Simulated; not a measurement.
# How long does r²SCAN take for Th2CoSi3?

The system is a crystal of composition Th2CoSi3. A relaxation at fixed volume at the r²SCAN-D3(BJ)-ATM level (6 atoms, 8×8×8 k mesh) took 2.5 min, on 8 threads of an Arm Neoverse V2, building on an earlier run.

Starting cell: 6 atoms, space group Imm2, edges of 7.571 Å, angles of 148.6°, 148.2° and 45.3°, 19.78 Å³ per atom. Relaxations at fixed volume, run with an electronic-structure code. Further output: populations. Settings: an 8×8×8 k mesh; spin-polarised; started from an earlier run. Each run used 8 threads of an Arm Neoverse V2.

| Method | Basis | Gap (eV) | Wall time |
| --- | --- | --- | --- |
| BLYP-D3(BJ) | PAW, 420 eV | none | 62 s |
| r²SCAN-D3(BJ)-ATM | PAW, 500 eV | none | 2.5 min |

No cost ratio is given, since the runs differ in settings.

The r²SCAN-D3(BJ)-ATM run was launched with `dft run input.yaml --threads 8 --pin off --max-ram 12288MiB --backend cpu --events-out ev --progress --plain --runs-dir out`.

Each time is the wall time of a single run on a shared host, where other jobs can slow it. The program was a development build of December 2026, and later builds may differ in speed. With spin, its times can include a search for a lower state. Some runs may not have reached the lowest state. The results hold for the settings shown, and need not be converged.
